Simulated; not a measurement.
# Timings for C5H5FN2O: r²SCAN, CCSD(T) and more

C5H5FN2O (SMILES COc1nccnc1F) has 14 atoms, and is taken here as neutral and with spin multiplicity 1. A run at the CCSD(T)/def2-SVP level (151 basis functions) needed 2.4 min, on 2 threads of an Intel Xeon at 2.5 GHz (Skylake/Cascade Lake).

Neighbour distances include: C–F 1.33 Å, C–O 1.33 to 1.42 Å, C–N 1.30 to 1.35 Å, C–C 1.39 to 1.42 Å. Single points, run with an electronic-structure code. Each run used 2 threads of an Intel Xeon at 2.5 GHz (Skylake/Cascade Lake).
- MP2 (def2-TZVPP, 349 functions; 9 frozen orbitals): 45 s; energy −477.27544 hartree, correlation energy −1.66115 hartree
- CCSD(T) (def2-SVP, 151 functions; 9 frozen orbitals): 2.4 min; energy −476.47994 hartree, correlation energy −1.42096 hartree

No cost ratio is given, since the runs differ in settings.

Another geometry was used too. Neighbour distances include: C–F 1.34 Å, C–O 1.33 to 1.42 Å, C–N 1.30 to 1.33 Å, C–C 1.38 to 1.42 Å. Single point, computed with an electronic-structure code. Settings: def2-SVP (151 functions); no search from other starts. r²SCAN-D4 took 6.9 s on 2 threads of an Intel Xeon at 2.5 GHz (Skylake/Cascade Lake). Result: energy −477.49073 hartree, HOMO–LUMO gap 4.15 eV.

The CCSD(T)/def2-SVP run was launched with `dft run input.yaml --threads 2 --pin off --max-ram 5220MiB --events-out events.jsonl --progress --plain --runs-dir runs`.

Each time is the wall time of a single run on a host shared with other jobs, which makes it rough. The program was a development build of December 2026, and later builds may differ in speed. Unless noted, its times include a search for a lower state from other starts. The results hold for the settings shown, and need not be converged.
